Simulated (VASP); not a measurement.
# The cost of calculations on Pt2I

The system is a crystal of composition Pt2I. A run at the r²SCAN level (6 atoms, 7×7×7 k mesh) took 5.9 min in VASP, with 1 MPI rank on an Intel Xeon. Every run below took under ten minutes.

Cell: 6 atoms, space group Fd-3m, edges of 5.806 Å, angles of 60°, 23.06 Å³ per atom. Single point, run with VASP 6.6.1. Settings: plane waves to 550 eV with PAW (I, Pt); a 7×7×7 k mesh; no spin polarisation. r²SCAN took 5.9 min with 1 MPI rank on an Intel Xeon. Result: no gap, pressure −12.5 GPa.

The time of r²SCAN includes a first step with PBE, which took 1.8 min.

Another cell: 6 atoms, space group Fd-3m, edges of 5.933 Å, angles of 60°, 24.61 Å³ per atom. Single point, run with VASP 6.6.1. Settings: plane waves to 500 eV with PAW (I, Pt); a 7×7×7 k mesh; no spin polarisation. PBE took 96 s with 1 MPI rank on an Intel Xeon. Result: no gap, pressure −14.2 GPa.

Each step of the r²SCAN run was launched with `mpirun -np 1 vasp_std > vasp.out`.

Times are wall-clock times, each measured once on a host shared with other jobs, which makes it rough. Results belong to these settings; their convergence is not shown here.
